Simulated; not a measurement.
The cost of calculations on Be2TeSe

The system is a crystal of composition Be2TeSe. A run at the G₀W₀@PBE level (4 atoms, 4×4×4 k mesh) took 9.0 min, on 2 threads of an Arm Neoverse N1.

Cell: 4 atoms, space group R3m, edges of 6.635 Å, angles of 33.6°, 19.91 Å³ per atom. Single points, computed with an electronic-structure code. Settings: no spin polarisation.

Method      Basis        k mesh  Gap (eV)  Pressure (GPa)  Largest force (eV/Å)  Wall time  Hardware                    Notes
PBE         PAW, 420 eV  6×6×6   1.81      0.4             0.018                 2.7 s      4 threads, Arm Neoverse N1  also forces and stress
r²SCAN      PAW, 500 eV  6×6×6   2.18      0.0             0.002                 7.5 s      2 threads, Arm Neoverse V1  also forces and stress
HSE06       PAW, 420 eV  4×4×4   2.53      −0.6            0.041                 51 s       4 threads, Arm Neoverse V1  also forces, stress and bands on a path
G₀W₀@HSE06  PAW, 420 eV  4×4×4   3.04      –               –                     14 min     2 threads, Arm Neoverse N1  299 empty bands; screening to 140 eV; contour deformation
G₀W₀@LDA    PAW, 420 eV  4×4×4   2.67      –               –                     9.7 min    2 threads, Arm Neoverse N1  299 empty bands; screening to 140 eV; contour deformation
G₀W₀@PBE    PAW, 420 eV  4×4×4   2.70      –               –                     9.0 min    2 threads, Arm Neoverse N1  299 empty bands; screening to 140 eV; plasmon pole

No ratio to PBE is drawn for the higher levels, since the runs differ in hardware and settings. The 3.04 eV of G₀W₀@HSE06 is a quasiparticle gap; its starting point has 2.53 eV.

The G₀W₀@PBE run was launched with:
    dft run input.yaml --threads 2 --pin off --max-ram 3686MiB --backend cpu --events-out ev --progress --plain --runs-dir out

Each time is the wall time of a single run on a shared host, where other jobs can slow it. The times of the program are those of a development build of December 2026. Gaps are read on the k mesh, which can miss the band edges. Results belong to these settings; their convergence is not shown here.
